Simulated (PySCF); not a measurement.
# How long does PBE0 take for LiN2H6Cl?

LiN2H6Cl has 10 atoms, and is taken here as neutral and with spin multiplicity 1. An NMR calculation at the PBE0/pcSseg-2 level (220 basis functions) took 33 s in PySCF, on 1 thread of an Intel Xeon Platinum 8259CL (Cascade Lake). Every run below took under a minute.

Neighbour distances: Li–Cl 2.16 Å, Li–N 2.03 Å, N–H 1.02 Å. TDDFT calculation with polarisability, computed with PySCF 2.14.0 (with in-house routines). Settings: def2-SVPD (127 functions); density fitting. CAM-B3LYP (6 singlets and 2 triplets) took 13 s on 1 thread of an Intel Xeon Platinum 8259CL (Cascade Lake). Result: lowest singlet excitation 5.43 eV, HOMO–LUMO gap 7.65 eV.

The geometry is the same as above. NMR calculation with field gradients, run with PySCF 2.14.0 (with in-house routines). Settings: pcSseg-2 (220 functions); density fitting. PBE0 took 33 s on 1 thread of an Intel Xeon Platinum 8259CL (Cascade Lake). Result: mean H shielding 30.23 ppm, HOMO–LUMO gap 5.84 eV.

Each time is the wall time of a single run on a shared host, where other jobs can slow it. The results hold for the settings shown, and need not be converged.
